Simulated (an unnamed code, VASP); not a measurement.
# What r²SCAN cost for HfH

The system is a crystal of composition HfH. A relaxation of cell and atoms at the r²SCAN level (4 atoms, 6×6×4 k mesh) finished in 98 s in the unnamed code, on 2 threads of an Arm Neoverse V2.

Starting cell: 4 atoms, space group C2/m, edges of 3.831, 3.831 and 5.472 Å, angles of 77.8°, 102.2° and 130.7°, 14.81 Å³ per atom. Relaxation of cell and atoms, run with the unnamed code. Settings: plane waves to 500 eV with PAW; a 6×6×4 k mesh; no spin polarisation. r²SCAN took 98 s on 2 threads of an Arm Neoverse V2. Result: relaxed volume 12.30 Å³/atom, no gap.

Starting cell: 4 atoms, space group P6_3/mmc, edges of 3.384, 3.384 and 5.575 Å, angles of 90°, 90° and 120°, 13.82 Å³ per atom. Relaxation of cell and atoms, computed with VASP 6.6.1. Settings: plane waves to 600 eV with PAW (H, Hf_pv); a 6×6×4 k mesh; no spin polarisation; PBE. Result: relaxed volume 11.79 Å³/atom, no gap.

The r²SCAN run was launched with `dft run input.yaml --threads 2 --pin off --max-ram 5120MiB --backend cpu --events-out ev --progress --plain --runs-dir out`.

Times are wall-clock times, each measured once on a host shared with other jobs, which makes it rough. The unnamed code was a development build of December 2026, and later builds may differ in speed. The results hold for the settings shown, and need not be converged.
